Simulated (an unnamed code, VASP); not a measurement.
# The cost of calculations on LuTlSe2

The system is a crystal of composition LuTlSe2. A run at the HSE06 level (4 atoms, 6×6×6 k mesh) took 5.6 min in the unnamed code, on 4 threads of an Arm Neoverse V1.

Cell: 4 atoms, space group R-3m, edges of 8.054 Å, angles of 29.1°, 27.40 Å³ per atom. Single points with forces, stress and bands on a path, run with the unnamed code. Settings: no spin polarisation. Hardware for each run: 4 threads of an Arm Neoverse V1.

| Method | Basis | k mesh | Gap (eV) | Pressure (GPa) | Largest force (eV/Å) | Wall time |
| --- | --- | --- | --- | --- | --- | --- |
| PBE | PAW, 420 eV | 8×8×8 | 0.97 | 2.0 | 0.092 | 5.8 s |
| r²SCAN | PAW, 500 eV | 8×8×8 | 1.26 | 1.0 | 0.012 | 14 s |
| HSE06 | PAW, 420 eV | 6×6×6 | 1.46 | 1.6 | 0.056 | 5.6 min |

No ratio to PBE is drawn for r²SCAN or HSE06, since the runs differ in settings.

Starting cell: 4 atoms, space group R-3m, edges of 4.009, 4.009 and 7.896 Å, angles of 75.3°, 90° and 60°, 26.27 Å³ per atom. Relaxation of cell and atoms, computed with VASP 6.6.1. Settings: plane waves to 660 eV with PAW (Lu, Se, Tl_d); a 7×7×7 k mesh; no spin polarisation; r²SCAN. Result: relaxed volume 28.09 Å³/atom, gap 1.43 eV.

r²SCAN includes a first relaxation with PBE.

The HSE06 run was launched with `dft run input.yaml --threads 4 --pin off --max-ram 4608MiB --backend cpu --events-out ev --progress --plain --runs-dir out`.

Each time is the wall time of a single run on a shared host, where other jobs can slow it. The unnamed code was a development build of December 2026, and later builds may differ in speed. Gaps are read on the k mesh, which can miss the band edges. The results hold for the settings shown, and need not be converged.
